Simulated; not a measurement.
How long does CCSD(T) take for C3H4N2O2?

C3H4N2O2 (SMILES COc1ncon1) has 11 atoms, and is taken here as neutral and with spin multiplicity 1. A run at the CCSD(T)/def2-SVP level (118 basis functions) took 23 s, on 2 threads of an Intel Xeon at 2.7 GHz.

Neighbour distances: N–O 1.40 Å, C–O 1.33 to 1.43 Å, C–N 1.30 to 1.38 Å, C–H 1.10 to 1.11 Å. Single points, computed with an electronic-structure code. Hardware for each run: 2 threads of an Intel Xeon at 2.7 GHz.

Method   Basis                       Energy (hartree)  Correlation energy (hartree)  Wall time  Notes
MP2      def2-TZVPP (273 functions)  −375.97437        −1.33881                      8.7 s      7 frozen orbitals
CCSD(T)  def2-SVP (118 functions)    −375.34367        −1.15352                      23 s       7 frozen orbitals

No cost ratio is given, since the runs differ in settings.

Another geometry was used too. Neighbour distances: N–O 1.36 Å, C–O 1.31 to 1.42 Å, C–N 1.29 to 1.37 Å, C–H 1.07 to 1.09 Å. Single point, run with an electronic-structure code. Settings: def2-SVP (118 functions); no search from other starts. r²SCAN-D4 took 1.5 s on 2 threads of an Intel Xeon at 2.7 GHz. Result: energy −376.13421 hartree.

The CCSD(T)/def2-SVP run was launched with:
    dft run input.yaml --threads 2 --pin off --max-ram 4350MiB --events-out events.jsonl --progress --plain --runs-dir runs

Times are wall-clock times, each measured once on a host shared with other jobs, which makes it rough. The times of the program are those of a development build of December 2026. Unless noted, its times include a search for a lower state from other starts. Results belong to these settings; their convergence is not shown here.
